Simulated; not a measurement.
# What PBE and CCSD(T) cost for Ge2Si2

Ge2Si2 has 4 atoms, and is taken here as neutral and with spin multiplicity 1. A run at the CCSD(T)/def2-TZVPP level (180 basis functions) finished in 46 s, on 4 threads of an Arm Neoverse V2, building on an earlier run.

Neighbour distances: Ge–Ge 2.55 Å, Ge–Si 2.39 Å. Single points, computed with an electronic-structure code. Settings: no search from other starts; started from an earlier run. Each one ran with 4 threads of an Arm Neoverse V2.

| Method | Basis | Energy (hartree) | Correlation energy (hartree) | HOMO–LUMO gap (eV) | Dipole (D) | Wall time | Notes |
| --- | --- | --- | --- | --- | --- | --- | --- |
| PBE-D4 | def2-TZVP (170 functions) | −4732.08547 | – | 1.03 | 0.05 | 2.1 s | also forces |
| r²SCAN-D4 | def2-TZVP (170 functions) | −4732.90940 | – | 1.20 | – | 4.1 s |  |
| B3LYP-D4 | def2-TZVP (170 functions) | −4733.11561 | – | 2.31 | – | 2.6 s |  |
| BHLYP-D4 | def2-TZVP (170 functions) | −4732.93797 | – | 4.20 | – | 3.3 s |  |
| PBE0-D4 | def2-TZVP (170 functions) | −4732.22381 | – | 2.58 | – | 3.8 s |  |
| CCSD(T) | def2-TZVPP (180 functions) | −4729.28718 | −0.73669 | – | – | 46 s | 28 frozen orbitals |

No ratio to PBE-D4/def2-TZVP is drawn for the higher levels, since the runs differ in settings.

The CCSD(T)/def2-TZVPP run was launched with `dft run in.yaml --threads 4 --pin off --events-out ev --progress --plain --max-ram 4787MiB`.

Each time is the wall time of a single run on a host shared with other jobs, which makes it rough. The times of the program are those of a development build of December 2026. Results belong to these settings; their convergence is not shown here.
